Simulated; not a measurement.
# The cost of calculations on NbPd

The system is a crystal of composition NbPd. A run at the HSE06 level (2 atoms, 6×6×6 k mesh) needed 24 s, on one NVIDIA H100 GPU and 2 threads of an AMD EPYC 7R13 (Zen 3). Every run below took under ten minutes.

Cell: 2 atoms, space group R-3m, edges of 4.980 Å, angles of 33.5°, 16.80 Å³ per atom. Single points with forces and stress, computed with an electronic-structure code. Settings: no spin polarisation.

| Method | Basis | k mesh | Gap (eV) | Pressure (GPa) | Wall time | Hardware | Notes |
| --- | --- | --- | --- | --- | --- | --- | --- |
| PBE | PAW, 420 eV | 11×11×11 | none | −1.9 | 12 s | 2 threads, AMD EPYC (Zen 3) | also bands on a path |
| PBEsol | PAW, 420 eV | 11×11×11 | none | −9.2 | 12 s | 2 threads, AMD EPYC (Zen 3) | also bands on a path |
| r²SCAN | PAW, 500 eV | 11×11×11 | none | −5.0 | 27 s | 2 threads, AMD EPYC (Zen 3) | also bands on a path and band characters |
| HF | PAW, 420 eV | 6×6×6 | none | 5.0 | 60 s | 1 × NVIDIA H100 + 2 threads, AMD EPYC 7R13 (Zen 3) |  |
| HSE06 | PAW, 420 eV | 6×6×6 | none | −7.3 | 24 s | 1 × NVIDIA H100 + 2 threads, AMD EPYC 7R13 (Zen 3) | also fields on a grid |
| PBE0 | PAW, 420 eV | 6×6×6 | none | −7.6 | 2.2 min | 1 × NVIDIA H100 + 2 threads, AMD EPYC 7R13 (Zen 3) | also fields on a grid |

No ratio to PBE is drawn for r²SCAN, HSE06 or PBE0, since the runs differ in hardware or settings.

The starting cell is the same as above. Relaxations of cell and atoms, run with an electronic-structure code. Settings: plane waves to 420 eV with PAW; no spin polarisation.

| Method | k mesh | Relaxed volume (Å³/atom) | Gap (eV) | Wall time | Hardware |
| --- | --- | --- | --- | --- | --- |
| PBE | 11×11×11 | 16.60 | none | 44 s | 2 threads, AMD EPYC (Zen 3) |
| PBE0 | 6×6×6 | 16.07 | none | 6.9 min | 1 × NVIDIA H100 + 2 threads, AMD EPYC 7R13 (Zen 3) |

No cost ratio is given, since the runs differ in hardware and settings.

The r²SCAN run was launched with `dft run input.yaml --threads 2 --pin off --max-ram 5632MiB --backend cpu --events-out ev --progress --plain --runs-dir out`.

Times are wall-clock times, each measured once on a shared host, where other jobs can slow it. Other jobs may have used the GPU too. The program was a development build of December 2026, and later builds may differ in speed. The results hold for the settings shown, and need not be converged.
